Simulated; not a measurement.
# The cost of calculations on CsFe2Se3

The system is a crystal of composition CsFe2Se3. A run at the r²SCAN level (12 atoms, 5×5×6 k mesh) took 4.9 min, on 4 threads of an Arm Neoverse V1. Every run below took under ten minutes.

Cell: 12 atoms, space group Cmcm, edges of 7.802, 7.802 and 6.086 Å, angles of 90°, 90° and 103.8°, 29.98 Å³ per atom. Single points with forces, stress and populations, run with an electronic-structure code. Settings: spin-polarised.
- PBE (plane waves to 420 eV with PAW; 2×2×4 mesh): 3.0 min on 1 thread of an Arm Neoverse V1; no gap, pressure −1.8 GPa, largest force 0.918 eV/Å, net moment 0.00 μB
- PBEsol (plane waves to 420 eV with PAW; 5×5×6 mesh; also field gradients): 2.6 min on 4 threads of an Arm Neoverse V1; gap 0.69 eV, pressure −4.5 GPa, largest force 1.022 eV/Å, net moment 0.00 μB
- r²SCAN (plane waves to 500 eV with PAW; 5×5×6 mesh; also field gradients): 4.9 min on 4 threads of an Arm Neoverse V1; no gap, pressure 0.1 GPa, largest force 0.033 eV/Å, net moment 17.18 μB

No ratio to PBE is drawn for r²SCAN, since the runs differ in hardware and settings.

The r²SCAN run was launched with `dft run input.yaml --threads 4 --pin off --max-ram 10240MiB --backend cpu --events-out ev --progress --plain --runs-dir out`.

Times are wall-clock times, each measured once on a host shared with other jobs, which makes it rough. The times of the program are those of a development build of December 2026. With spin, its times can include a search for a lower state. Gaps are read on the k mesh, which can miss the band edges. Some runs may not have reached the lowest state. Results belong to these settings; their convergence is not shown here.
